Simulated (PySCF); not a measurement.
# Timings for TmH2OF3: BLYP and r²SCAN

TmH2OF3 has 7 atoms, and is taken here with a charge of −1 and with spin multiplicity 1. A run at the r²SCAN level (97 basis functions) took 17 s in PySCF, on 2 threads of an Arm Neoverse V1, building on an earlier run.

Neighbour distances: Tm–F 2.15 to 2.27 Å, Tm–O 2.61 Å, Tm–H 2.42 Å, O–H 0.96 to 1.02 Å. Single points with forces, computed with PySCF 2.14.0. Settings: Tm lcecp-0-SVP with ECP59, F def2-SVP, O def2-SVP, H def2-SVP (97 functions); density fitting; 13 f electrons in the core, outside the multiplicity; started from an earlier run. Each run used 2 threads of an Arm Neoverse V1.
- BLYP: 11 s; energy −408.34923 hartree, HOMO–LUMO gap 4.31 eV
- r²SCAN: 17 s; energy −408.26208 hartree, HOMO–LUMO gap 5.31 eV

No ratio is drawn from the two times, because of a start from an earlier run.

The r²SCAN run was launched with `OMP_NUM_THREADS=2 python run.py`.

Times are wall-clock times, each measured once on a host shared with other jobs, which makes it rough. The results hold for the settings shown, and need not be converged.
